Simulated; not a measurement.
# HfN2H6O2 at 11 levels of theory: results, times and hardware

HfN2H6O2 (SMILES [NH2][Hf]([NH2])([OH])[OH]) has 11 atoms, and is taken here as neutral and with spin multiplicity 1. A run at the CCSD(T)/def2-TZVPP level (264 basis functions) finished in 84 s, on 4 threads of an Intel Xeon 6975P-C (Granite Rapids). Every run below took under five minutes.

Neighbour distances: Hf–O 1.94 Å, Hf–N 2.05 Å, O–H 0.95 Å, N–H 1.01 Å. Single points, run with an electronic-structure code. Settings: core potential. Each run used 4 threads of an Intel Xeon 6975P-C (Granite Rapids).

| Method | Basis | Energy (hartree) | Correlation energy (hartree) | HOMO–LUMO gap (eV) | Dipole (D) | Wall time | Notes |
| --- | --- | --- | --- | --- | --- | --- | --- |
| LDA | def2-TZVPP (264 functions) | −309.81873 | – | 4.73 | – | 1.2 s |  |
| BLYP-D4 | def2-TZVPP (264 functions) | −311.86515 | – | 4.56 | – | 1.7 s |  |
| B97M-V | def2-TZVPP (264 functions) | −311.86850 | – | 5.10 | – | 4.9 s |  |
| r²SCAN-D4 | def2-TZVPP (264 functions) | −311.82054 | – | 5.50 | 0.16 | 3.2 s | also forces |
| CAM-B3LYP-D4 | def2-TZVPP (264 functions) | −311.80277 | – | 8.88 | – | 2.2 s |  |
| HSE06-D4 | def2-TZVPP (264 functions) | −311.61484 | – | 6.04 | – | 2.0 s |  |
| PBE0-D4 | def2-TZVPP (264 functions) | −311.62908 | – | 6.80 | – | 1.8 s |  |
| PBE-QIDH | def2-TZVPP (264 functions) | −311.51202 | – | – | – | 4.7 s | 4 frozen orbitals |
| MP2 | def2-QZVPP (489 functions) | −311.32761 | −1.36726 | – | – | 11 s | 4 frozen orbitals |
| RPA@PBE | def2-TZVPP (264 functions) | −311.77328 | −1.89915 | – | – | 4.5 s | 4 frozen orbitals |
| CCSD(T) | def2-TZVPP (264 functions) | −311.25272 | −1.30621 | – | – | 84 s | 4 frozen orbitals |

With matching settings and hardware, PBE-QIDH/def2-TZVPP took about 3.9 times as long as LDA/def2-TZVPP, RPA@PBE/def2-TZVPP about 3.8 times and CCSD(T)/def2-TZVPP about 70 times. No ratio to LDA/def2-TZVPP is drawn for r²SCAN-D4/def2-TZVPP or MP2/def2-QZVPP, since the runs differ in settings.

The CCSD(T)/def2-TZVPP run was launched with `dft run in.yaml --threads 4 --pin off --events-out ev --progress --plain --max-ram 10444MiB`.

Times are wall-clock times, each measured once on a shared host, where other jobs can slow it. The times of the program are those of a development build of December 2026. Unless noted, its times include a search for a lower state from other starts. The results hold for the settings shown, and need not be converged.
